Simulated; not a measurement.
# Cs3Sb at 3 levels of theory: results, times and hardware

The system is a crystal of composition Cs3Sb. A run at the r²SCAN level (4 atoms, 12×12×6 k mesh) finished in 5.8 min, on 1 thread of an Arm Neoverse V2. Every run below took under ten minutes.

Cell: 4 atoms, space group P-3m1, edges of 6.801, 6.801 and 7.629 Å, angles of 90°, 90° and 120°, 76.39 Å³ per atom. Single points with forces and stress, run with an electronic-structure code. Settings: no spin polarisation. Each one ran with 1 thread of an Arm Neoverse V2.

| Method | Basis | k mesh | Gap (eV) | Pressure (GPa) | Largest force (eV/Å) | Wall time | Notes |
| --- | --- | --- | --- | --- | --- | --- | --- |
| LDA | PAW, 420 eV | 12×12×6 | none | −0.9 | 0.084 | 2.9 min | also bands on a path, DOS, Bader charges, populations and fields on a grid |
| PBE | PAW, 420 eV | 3×3×2 | none | 0.0 | 0.004 | 3.5 s |  |
| r²SCAN | PAW, 500 eV | 12×12×6 | none | −0.1 | 0.026 | 5.8 min | also bands on a path, DOS, Bader charges, populations and fields on a grid |

No ratio to PBE is drawn for r²SCAN, since the runs differ in settings.

The r²SCAN run was launched with `dft run input.yaml --threads 1 --pin off --max-ram 3072MiB --backend cpu --events-out ev --progress --plain --runs-dir out`.

Times are wall-clock times, each measured once on a shared host, where other jobs can slow it. The times of the program are those of a development build of December 2026. The results hold for the settings shown, and need not be converged.
